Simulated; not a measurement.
What HF and r²SCAN cost for SiH2OF

SiH2OF has 5 atoms, and is taken here with a charge of +1 and with spin multiplicity 1. A run at the r²SCAN-D4/def2-SVP level (56 basis functions) took 2.3 s, on 1 thread of an Intel Xeon at 2.5 GHz (Skylake/Cascade Lake). Every run below took under ten seconds.

Neighbour distances: Si–O 1.53 Å, F–H 0.94 Å, O–H 0.96 Å. No bond of normal length joins HF and SiHO, which come within 2.51 Å. Single points, computed with an electronic-structure code. Each run used 1 thread of an Intel Xeon at 2.5 GHz (Skylake/Cascade Lake).

Method     Basis                    Energy (hartree)  Wall time  Notes
r²SCAN-D4  def2-SVP (56 functions)  −465.14877        2.3 s      no search from other starts
HF         STO-3G (21 functions)    −458.44261        0.40 s

No cost ratio is given, since the runs differ in settings.

The r²SCAN-D4/def2-SVP run was launched with:
    dft run input.yaml --threads 1 --pin off --max-ram 2610MiB --events-out events.jsonl --progress --plain --runs-dir runs

Times are wall-clock times, each measured once on a host shared with other jobs, which makes it rough. The program was a development build of December 2026, and later builds may differ in speed. Unless noted, its times include a search for a lower state from other starts. Results belong to these settings; their convergence is not shown here.
